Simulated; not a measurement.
# C5H8AlF at 2 levels of theory: results, times and hardware

C5H8AlF (SMILES CC#[C][Al]([F])[CH2]C) has 15 atoms, and is taken here as neutral and with spin multiplicity 3, which need not be its ground state. A run at the PBE0/def2-SVPD level (211 basis functions) needed 26 s, on 4 threads of an Arm Neoverse V1.

Neighbour distances: Al–F 1.67 Å, Al–C 1.90 to 1.95 Å, C–C 1.22 to 1.54 Å, C–H 1.10 to 1.11 Å. Single point, run with an electronic-structure code. Settings: def2-SVPD (211 functions); unrestricted. PBE0 took 26 s on 4 threads of an Arm Neoverse V1. Result: energy −536.76353 hartree.

Another geometry was used too. Neighbour distances: Al–F 1.65 Å, Al–C 1.93 to 2.00 Å, C–C 1.21 to 1.53 Å, C–H 1.09 to 1.10 Å. Single point, computed with an electronic-structure code. Settings: def2-SVP (142 functions); unrestricted; no search from other starts. r²SCAN-D4 took 8.1 s on 4 threads of an Arm Neoverse V1. Result: energy −537.00068 hartree.

The PBE0/def2-SVPD run was launched with `dft run input.yaml --threads 4 --pin off --max-ram 7830MiB --events-out events.jsonl --progress --plain --runs-dir runs`.

Each time is the wall time of a single run on a host shared with other jobs, which makes it rough. The program was a development build of December 2026, and later builds may differ in speed. Unless noted, its times include a search for a lower state from other starts. Results belong to these settings; their convergence is not shown here.
